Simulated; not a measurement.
# The cost of calculations on C4H5BF2S

C4H5BF2S (SMILES FB(F)SC1C2CC21) has 13 atoms, and is taken here as neutral and with spin multiplicity 1. A run at the r²SCAN-D4/def2-SVP level (141 basis functions) needed 2.0 s, on 4 threads of an Arm Neoverse V2.

Neighbour distances include: C–S 1.84 Å, B–S 1.77 Å, B–F 1.32 Å, C–C 1.48 to 1.50 Å. Single points, run with an electronic-structure code. Hardware for each run: 4 threads of an Arm Neoverse V2.

| Method | Basis | Energy (hartree) | Wall time | Notes |
| --- | --- | --- | --- | --- |
| r²SCAN-D4 | def2-SVP (141 functions) | −777.60654 | 2.0 s | no search from other starts |
| HF | STO-3G (49 functions) | −766.21093 | 0.18 s |  |

No cost ratio is given, since the runs differ in settings.

The r²SCAN-D4/def2-SVP run was launched with `dft run input.yaml --threads 4 --pin off --max-ram 7830MiB --events-out events.jsonl --progress --plain --runs-dir runs`.

Each time is the wall time of a single run on a host shared with other jobs, which makes it rough. The times of the program are those of a development build of December 2026. Unless noted, its times include a search for a lower state from other starts. Results belong to these settings; their convergence is not shown here.
